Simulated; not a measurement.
# C2H6InN at 3 levels of theory: results, times and hardware

C2H6InN has 10 atoms, and is taken here with a charge of +1 and with spin multiplicity 2. A run at the PBE0-D4/def2-TZVP level (179 basis functions) took 8.5 s, on 4 threads of an Arm Neoverse V2, building on an earlier run.

Neighbour distances: In–C 2.40 Å, C–N 1.17 to 1.41 Å, In–H 1.74 Å, C–H 1.10 Å. Single points, computed with an electronic-structure code. Settings: def2-TZVP (179 functions); unrestricted; no search from other starts; core potential; started from an earlier run. Hardware for each run: 4 threads of an Arm Neoverse V2.
- PBE-D4: 3.0 s; energy −324.17558 hartree
- r²SCAN-D4: 13 s; energy −324.33374 hartree
- PBE0-D4: 8.5 s; energy −324.17753 hartree

No ratio to PBE-D4 is drawn for r²SCAN-D4 or PBE0-D4, because of a start from an earlier run.

The PBE0-D4 run was launched with `dft run in.yaml --threads 4 --pin off --events-out ev --progress --plain --max-ram 3916MiB`.

Times are wall-clock times, each measured once on a shared host, where other jobs can slow it. The times of the program are those of a development build of December 2026. The results hold for the settings shown, and need not be converged.
